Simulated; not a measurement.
Timings for Be10O10: PBE, MP2 and more

Be10O10 has 20 atoms, and is taken here as neutral and with spin multiplicity 1. A run at the MP2/def2-SVP level (230 basis functions) finished in 9.5 s, on 4 threads of an Arm Neoverse V1, building on an earlier run.

Neighbour distances: Be–O 1.55 to 1.63 Å, Be–Be 2.05 to 2.07 Å. Single points, run with an electronic-structure code. Settings: no search from other starts. Hardware for each run: 4 threads of an Arm Neoverse V1.

Method     Basis                      Energy (hartree)  Correlation energy (hartree)  HOMO–LUMO gap (eV)  Dipole (D)  Wall time  Notes
BLYP-D4    def2-TZVP (500 functions)  −901.34881        –                             4.55                –           20 s       started from an earlier run
PBE-D4     def2-TZVP (500 functions)  −900.35566        –                             4.59                0.79        20 s       started from an earlier run; also forces
r²SCAN-D4  def2-TZVP (500 functions)  −901.01089        –                             5.41                –           31 s       started from an earlier run
HF         6-31G (180 functions)      −896.14886        –                             14.24               –           2.9 s
B3LYP-D4   6-31G (180 functions)      −901.01660        –                             6.75                –           8.0 s
PBE0-D4    def2-TZVP (500 functions)  −900.39116        –                             6.98                –           44 s       started from an earlier run
MP2        def2-SVP (230 functions)   −897.69694        −2.14482                      –                   –           9.5 s      10 frozen orbitals; started from an earlier run

On like hardware and at like settings, B3LYP-D4/6-31G took about 2.8 times as long as HF/6-31G. No ratio to HF/6-31G is drawn for PBE0-D4/def2-TZVP or MP2/def2-SVP, since the runs differ in settings.

The MP2/def2-SVP run was launched with:
    dft run in.yaml --threads 4 --pin off --events-out ev --progress --plain --max-ram 6963MiB

Times are wall-clock times, each measured once on a host shared with other jobs, which makes it rough. The times of the program are those of a development build of December 2026. The results hold for the settings shown, and need not be converged.
